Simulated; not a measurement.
# CLiN: results and run times by method

CLiN has 3 atoms, and is taken here as neutral and with spin multiplicity 3, which need not be its ground state. A run at the PBE0/def2-TZVPD level (91 basis functions) needed 3.6 s, on 1 thread of an Arm Neoverse V1. Every run below took under ten seconds.

Neighbour distances: C–N 1.18 Å, Li–N 1.83 Å, Li–C 2.12 Å. Single point, computed with an electronic-structure code. Settings: def2-TZVPD (91 functions); unrestricted. PBE0 took 3.6 s on 1 thread of an Arm Neoverse V1. Result: energy −100.10391 hartree.

Another geometry was used too. Neighbour distances: C–N 1.17 Å, Li–N 1.77 Å, Li–C 1.97 Å. Single point, computed with an electronic-structure code. Settings: def2-SVP (37 functions); unrestricted; no search from other starts. r²SCAN-D4 took 1.6 s on 1 thread of an Arm Neoverse V1. Result: energy −100.06348 hartree.

The PBE0/def2-TZVPD run was launched with `dft run input.yaml --threads 1 --pin off --max-ram 2610MiB --events-out events.jsonl --progress --plain --runs-dir runs`.

Times are wall-clock times, each measured once on a shared host, where other jobs can slow it. The program was a development build of December 2026, and later builds may differ in speed. Unless noted, its times include a search for a lower state from other starts. The results hold for the settings shown, and need not be converged.
